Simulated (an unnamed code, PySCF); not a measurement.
# The cost of calculations on C4H5N3

C4H5N3 (SMILES C=Cn1ccnn1) has 12 atoms, and is taken here as neutral and with spin multiplicity 1.

Neighbour distances: N–N 1.27 to 1.34 Å, C–N 1.35 to 1.39 Å, C–C 1.32 to 1.37 Å, C–H 1.07 to 1.08 Å. Single points, computed with the unnamed code. Each one ran with 2 threads of an AMD EPYC 7R43 (Zen 3).

| Method | Basis | Energy (hartree) | Wall time | Notes |
| --- | --- | --- | --- | --- |
| r²SCAN-D4 | def2-SVP (123 functions) | −319.20413 | 2.2 s | no search from other starts |
| HF | STO-3G (40 functions) | −313.65433 | 0.26 s |  |

No cost ratio is given, since the runs differ in settings.

Another geometry was used too. Neighbour distances: N–N 1.34 to 1.35 Å, C–N 1.36 to 1.43 Å, C–C 1.29 to 1.39 Å, C–H 1.05 to 1.18 Å. TDDFT calculation with polarisability, run with PySCF 2.14.0 (with in-house routines). Settings: def2-SVPD (180 functions); density fitting; PBE0 (5 singlets and 2 triplets). Result: lowest singlet excitation 5.04 eV, HOMO–LUMO gap 6.03 eV.

The r²SCAN-D4/def2-SVP run was launched with `dft run input.yaml --threads 2 --pin off --max-ram 4350MiB --events-out events.jsonl --progress --plain --runs-dir runs`.

Each time is the wall time of a single run on a host shared with other jobs, which makes it rough. The times of the unnamed code are those of a development build of December 2026. Unless noted, its times include a search for a lower state from other starts. Results belong to these settings; their convergence is not shown here.
